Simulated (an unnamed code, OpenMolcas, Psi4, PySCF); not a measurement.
What PBE and CCSD(T) cost for BNH6

BNH6 has 8 atoms, and is taken here as neutral and with spin multiplicity 3, which need not be its ground state.

Neighbour distances: B–N 1.66 Å, N–H 1.01 Å, B–H 1.19 Å. Single points, run with the unnamed code. Settings: STO-3G (16 functions); unrestricted. Each run used 1 thread of an Arm Neoverse V1.

Method    Energy (hartree)  Correlation energy (hartree)  Wall time  Notes
PBE       −81.58161         –                             5.7 s
revPBE    −81.68646         –                             5.4 s
r²SCAN    −81.64807         –                             15 s
HF        −81.08114         –                             0.18 s
HSE06     −81.58253         –                             9.0 s
PBE0      −81.58803         –                             6.6 s
ωB97M-V   −81.64636         –                             74 s
B2PLYP    −81.50731         –                             7.8 s      2 frozen orbitals
MP2       −81.16749         −0.08634                      0.22 s     2 frozen orbitals
RPA@PBE   −81.32899         −0.29064                      8.4 s      2 frozen orbitals
CCSD(T)   −81.20669         −0.12554                      0.40 s     2 frozen orbitals
CCSDT     −81.20731         −0.12616                      2.3 s      2 frozen orbitals
CCSDT(Q)  −81.20738         −0.12624                      2.7 s      2 frozen orbitals
CCSDTQ    −81.20740         −0.12625                      2.2 min    2 frozen orbitals
full CI   −81.20736         –                             3.2 min    2 frozen orbitals

No ratio to PBE is drawn for the higher levels, because of different settings or searches for a lower state. CCSDTQ lies 0.71 millihartree below CCSD(T).

Another geometry was used too. Neighbour distances: B–N 1.64 Å, N–H 1.01 Å, B–H 1.21 Å. Single points, computed with Psi4 1.11. Settings: def2-TZVP (98 functions); unrestricted.

Method  Energy (hartree)  Correlation energy (hartree)  Dipole (D)  Notes
PBE     −82.87678         –                             1.00        also forces
r²SCAN  −82.93980         –                             1.33        also forces
HF      −82.38679         –                             1.69
B3LYP   −83.00428         –                             1.34
B2PLYP  −82.89857         –                             –           2 frozen orbitals; density fitting for correlation
MP2     −82.73406         −0.34727                      –           2 frozen orbitals
MP3     −82.76049         −0.37369                      –           2 frozen orbitals
CCSD    −82.76668         −0.37989                      –           2 frozen orbitals

MP2 gives 91 % of the correlation energy of CCSD.

The geometry is the same as just above. Single points, run with PySCF 2.14.0. Settings: def2-TZVP (98 functions); unrestricted. Each one ran with 1 thread of an Intel Xeon Platinum 8488C (Sapphire Rapids).

Method   Energy (hartree)  Correlation energy (hartree)  Dipole (D)  Notes
r²SCAN   −82.93980         –                             1.33
B3LYP    −83.00428         –                             1.34
B2PLYP   −82.89859         –                             –           2 frozen orbitals
CCSD(T)  −82.78066         −0.39387                      –           2 frozen orbitals

The geometry is the same as just above. Single points, computed with OpenMolcas 26.06. Settings: def2-TZVP (98 functions); unrestricted. Hardware for each run: 1 thread of an Intel Xeon Platinum 8488C (Sapphire Rapids).

Method  Energy (hartree)  Dipole (D)
PBE     −82.87677         1.00
r²SCAN  −82.93979         1.33
HF      −82.38679         1.69
B3LYP   −83.00520         1.25

The CCSD(T)/def2-TZVP run was launched with:
    OMP_NUM_THREADS=1 python run.py

Each time is the wall time of a single run on a host shared with other jobs, which makes it rough. The unnamed code was a development build of December 2026, and later builds may differ in speed. Unless noted, its times include a search for a lower state from other starts. The results hold for the settings shown, and need not be converged.
